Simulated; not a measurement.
# Ga2BSiH2F: results and run times by method

Ga2BSiH2F has 7 atoms, and is taken here as neutral and with spin multiplicity 1. A run at the r²SCAN-D4/def2-SVP level (120 basis functions) needed 2.6 s, on 2 threads of an Intel Xeon Platinum 8259CL (Cascade Lake).

Neighbour distances include: Ga–Si 2.70 Å, Ga–F 2.18 to 2.22 Å, Ga–B 2.07 Å, B–Si 1.86 Å. Single points, computed with an electronic-structure code. Each run used 2 threads of an Intel Xeon Platinum 8259CL (Cascade Lake).
- r²SCAN-D4 (def2-SVP, 120 functions; no search from other starts): 2.6 s; energy −4264.29156 hartree, HOMO–LUMO gap 1.81 eV
- HF (STO-3G, 57 functions): 4.5 s; energy −4210.72691 hartree

No ratio is drawn from the two times, since the runs differ in settings.

The r²SCAN-D4/def2-SVP run was launched with `dft run input.yaml --threads 2 --pin off --max-ram 4350MiB --events-out events.jsonl --progress --plain --runs-dir runs`.

Times are wall-clock times, each measured once on a host shared with other jobs, which makes it rough. The times of the program are those of a development build of December 2026. Unless noted, its times include a search for a lower state from other starts. The results hold for the settings shown, and need not be converged.
